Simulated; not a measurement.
C3H8AlK at 2 levels of theory: results, times and hardware

C3H8AlK has 13 atoms, and is taken here as neutral and with spin multiplicity 1. A run at the r²SCAN-D4/def2-SVP level (124 basis functions) took 6.3 s, on 2 threads of an Arm Neoverse N1. Every run below took under ten seconds.

Neighbour distances include: K–Al 3.42 Å, K–C 2.77 Å, Al–C 1.91 Å, C–C 1.53 Å. Single points, computed with an electronic-structure code. Hardware for each run: 2 threads of an Arm Neoverse N1.

Method     Basis                     Energy (hartree)  Wall time  Notes
r²SCAN-D4  def2-SVP (124 functions)  −961.04560        6.3 s      no search from other starts
HF         STO-3G (45 functions)     −948.89518        0.38 s

No ratio is drawn from the two times, since the runs differ in settings.

The r²SCAN-D4/def2-SVP run was launched with:
    dft run input.yaml --threads 2 --pin off --max-ram 4350MiB --events-out events.jsonl --progress --plain --runs-dir runs

Each time is the wall time of a single run on a shared host, where other jobs can slow it. The program was a development build of December 2026, and later builds may differ in speed. Unless noted, its times include a search for a lower state from other starts. The results hold for the settings shown, and need not be converged.
